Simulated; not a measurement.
# What HF and r²SCAN cost for C4H8F

C4H8F (SMILES [CH2]C(F)CC) has 13 atoms, and is taken here as neutral and with spin multiplicity 2. A run at the r²SCAN-D4/def2-SVP level (110 basis functions) needed 11 s, on 2 threads of an AMD EPYC (Zen 3). Every run below took under a minute.

Neighbour distances: C–F 1.38 Å, C–C 1.47 to 1.55 Å, C–H 1.07 to 1.10 Å. Single points, run with an electronic-structure code. Settings: unrestricted. Each run used 2 threads of an AMD EPYC (Zen 3).
- r²SCAN-D4 (def2-SVP, 110 functions; no search from other starts): 11 s; energy −256.68493 hartree
- HF (STO-3G, 33 functions): 1.7 s; energy −252.26877 hartree

No ratio is drawn from the two times, since the runs differ in settings.

The r²SCAN-D4/def2-SVP run was launched with `dft run input.yaml --threads 2 --pin off --max-ram 4350MiB --events-out events.jsonl --progress --plain --runs-dir runs`.

Times are wall-clock times, each measured once on a shared host, where other jobs can slow it. The times of the program are those of a development build of December 2026. Unless noted, its times include a search for a lower state from other starts. The results hold for the settings shown, and need not be converged.
